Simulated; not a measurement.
# The cost of calculations on AlSi2H2F2

AlSi2H2F2 (SMILES [F][AlH][Si][SiH]F) has 7 atoms, and is taken here as neutral and with spin multiplicity 2. A run at the r²SCAN-D4/def2-SVP level (92 basis functions) needed 3.6 s, on 2 threads of an Intel Xeon Platinum 8259CL (Cascade Lake). Every run below took under ten seconds.

Neighbour distances include: Si–Si 2.25 Å, Al–Si 2.40 Å, Si–F 1.65 Å, Al–F 1.67 Å. Single points, run with an electronic-structure code. Settings: unrestricted. Hardware for each run: 2 threads of an Intel Xeon Platinum 8259CL (Cascade Lake).
- r²SCAN-D4 (def2-SVP, 92 functions; no search from other starts): 3.6 s; energy −1021.75750 hartree
- HF (STO-3G, 39 functions): 0.76 s; energy −1007.37245 hartree

No cost ratio is given, since the runs differ in settings.

The r²SCAN-D4/def2-SVP run was launched with `dft run input.yaml --threads 2 --pin off --max-ram 4350MiB --events-out events.jsonl --progress --plain --runs-dir runs`.

Each time is the wall time of a single run on a host shared with other jobs, which makes it rough. The program was a development build of December 2026, and later builds may differ in speed. Unless noted, its times include a search for a lower state from other starts. The results hold for the settings shown, and need not be converged.
